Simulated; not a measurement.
# C2HSi at 11 levels of theory: results, times and hardware

C2HSi has 4 atoms, and is taken here with a charge of +1 and with spin multiplicity 3, which need not be its ground state. A run at the CCSD(T)/def2-TZVPP level (118 basis functions) needed 25 s, on one NVIDIA H100 GPU and 2 threads of an AMD EPYC 7R13 (Zen 3). Every run below took under a minute.

Neighbour distances: Si–C 1.66 to 1.81 Å, C–H 1.08 Å. Single points, computed with an electronic-structure code.

| Method | Basis | Energy (hartree) | Correlation energy (hartree) | Wall time | Hardware | Notes |
| --- | --- | --- | --- | --- | --- | --- |
| PBE | cc-pVTZ (108 functions) | −365.42102 | – | 12 s | 1 × NVIDIA H100 + 2 threads, AMD EPYC 7R13 (Zen 3) | unrestricted |
| r²SCAN | cc-pVTZ (108 functions) | −365.60536 | – | 19 s | 1 × NVIDIA H100 + 2 threads, AMD EPYC 7R13 (Zen 3) | unrestricted; also forces |
| HF | cc-pVTZ (108 functions) | −364.72472 | – | 21 s | 1 thread, AMD EPYC 7R13 (Zen 3) | unrestricted |
| B3LYP | cc-pVTZ (108 functions) | −365.68620 | – | 17 s | 1 × NVIDIA H100 + 2 threads, AMD EPYC 7R13 (Zen 3) | unrestricted |
| r²SCAN0 | cc-pVTZ (108 functions) | −365.58909 | – | 13 s | 1 × NVIDIA H100 + 2 threads, AMD EPYC 7R13 (Zen 3) | unrestricted |
| ωB97M-V | cc-pVTZ (108 functions) | −365.60878 | – | 35 s | 1 × NVIDIA H100 + 2 threads, AMD EPYC 7R13 (Zen 3) | unrestricted; also forces |
| B2PLYP | cc-pVTZ (108 functions) | −365.47058 | – | 15 s | 1 × NVIDIA H100 + 2 threads, AMD EPYC 7R13 (Zen 3) | 7 frozen orbitals; unrestricted |
| MP2 | cc-pVDZ (51 functions) | −364.90021 | −0.20909 | 4.4 s | 1 thread, Arm Neoverse V1 | no frozen orbitals; unrestricted; also forces |
| RPA@PBE | cc-pVTZ (108 functions) | −365.23900 | −0.61999 | 11 s | 1 × NVIDIA H100 + 2 threads, AMD EPYC 7R13 (Zen 3) | 7 frozen orbitals; unrestricted |
| FIC-NEVPT4(SD)(4,4) | STO-3G (20 functions) | −360.59249 | – | 1.1 s | 1 thread, Arm Neoverse V1 | restricted open-shell |

No ratio to PBE/cc-pVTZ is drawn for the higher levels, because of different hardware or settings or searches for a lower state. ⟨S²⟩ of the unrestricted determinant reaches 3.52, against 2.00 for a pure spin state.

Another geometry was used too. Neighbour distances: Si–C 1.70 to 1.74 Å, C–H 1.08 Å. Single points, computed with an electronic-structure code. Settings: unrestricted.

| Method | Basis | Energy (hartree) | Correlation energy (hartree) | Wall time | Hardware | Notes |
| --- | --- | --- | --- | --- | --- | --- |
| PBE | cc-pVDZ (51 functions) | −365.39575 | – | 8.5 s | 1 thread, AMD EPYC 9R14 (Zen 4) |  |
| CCSD(T) | cc-pVDZ (51 functions) | −364.97052 | −0.26761 | 17 s | 1 thread, AMD EPYC 9R14 (Zen 4) | 7 frozen orbitals |
| CCSD(T) | def2-TZVPP (118 functions) | −365.05408 | −0.31720 | 25 s | 1 × NVIDIA H100 + 2 threads, AMD EPYC 7R13 (Zen 3) | 7 frozen orbitals |

No ratio to PBE/cc-pVDZ is drawn for CCSD(T)/cc-pVDZ or CCSD(T)/def2-TZVPP, because of different hardware or settings or searches for a lower state. ⟨S²⟩ of the unrestricted determinant reaches 3.56, against 2.00 for a pure spin state. The T1 diagnostic reaches 0.070, so coupled cluster is less dependable here than usual.

The CCSD(T)/def2-TZVPP run was launched with `dft run in.yaml --threads 2 --pin off --events-out ev --progress --plain --max-ram 24576MiB --backend cuda --devices 0, --max-vram 18GiB`.

Each time is the wall time of a single run on a shared host, where other jobs can slow it. Other jobs may have used the GPU too. The program was a development build of December 2026, and later builds may differ in speed. Unless noted, its times include a search for a lower state from other starts. The results hold for the settings shown, and need not be converged.
